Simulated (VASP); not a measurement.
# The cost of calculations on In3Al2

The system is a crystal of composition In3Al2. A run at the r²SCAN level (10 atoms, 4×4×8 k mesh) finished in 20 min in VASP, with 1 MPI rank on an AMD EPYC (Zen 5).

Cell: 10 atoms, space group P4/mbm, edges of 7.720, 7.720 and 3.992 Å, angles of 90°, 23.79 Å³ per atom. Single points with forces and stress, run with VASP 6.6.1. Settings: a 4×4×8 k mesh; no spin polarisation.
- PBE (plane waves to 500 eV with PAW (Al, In_d); also fields on a grid): 4.3 min with 1 MPI rank on an Intel Xeon; no gap, pressure 0.0 GPa, largest force 0.006 eV/Å
- r²SCAN (plane waves to 550 eV with PAW (Al, In_d)): 20 min with 1 MPI rank on an AMD EPYC (Zen 5); no gap, pressure −1.7 GPa, largest force 0.022 eV/Å

No cost ratio is given, since the runs differ in hardware and settings. The time of r²SCAN includes a first step with PBE, which took 4.3 min.

Each step of the r²SCAN run was launched with `mpirun -np 1 vasp_std > vasp.out`.

Each time is the wall time of a single run on a shared host, where other jobs can slow it. The results hold for the settings shown, and need not be converged.
